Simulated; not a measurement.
# The cost of calculations on CuSi15C16

The system is a supercell of composition CuSi15C16 with a charge of −2 per cell. A run at the HSE06 level (32 atoms, 1×1×1 shifted k mesh) needed 16 s, on 8 threads of an AMD EPYC 9R45 (Zen 5), building on an earlier run. Every run below took under a minute.

Cell: 32 atoms, edges of 7.586 Å, angles of 109.5°, 10.50 Å³ per atom. Single points with forces, computed with an electronic-structure code. Settings: a 1×1×1 shifted k mesh; spin-polarised; total moment held. Each run used 8 threads of an AMD EPYC 9R45 (Zen 5).
- LDA (plane waves to 420 eV with PAW (an earlier set)): 1.9 s; gap 0.09 eV, largest force 0.115 eV/Å, net moment 1.00 μB
- PBE (plane waves to 550 eV with PAW (an earlier set)): 2.4 s; gap 0.13 eV, largest force 0.030 eV/Å, net moment 1.00 μB
- r²SCAN (plane waves to 500 eV with PAW (an earlier set)): 4.0 s; gap 0.27 eV, largest force 0.086 eV/Å, net moment 1.00 μB
- HSE06 (plane waves to 420 eV with PAW (an earlier set); started from an earlier run; also populations, field gradients and analysis of states): 16 s; largest force 0.104 eV/Å

No ratio to PBE is drawn for r²SCAN or HSE06, since the runs differ in settings. At one k point in this cell, the results of HSE06 may be off.

The HSE06 run was launched with `dft run input.yaml --threads 8 --pin off --max-ram 18841MiB --backend cpu --events-out ev --progress --plain --runs-dir out`.

Each time is the wall time of a single run on a host shared with other jobs, which makes it rough. The program was a development build of December 2026, and later builds may differ in speed. With spin, its times can include a search for a lower state. Gaps lie between the cell's highest filled and lowest empty level on the k mesh. The 1×1×1 mesh is coarse, and a denser one would cost more. Results belong to these settings; their convergence is not shown here.
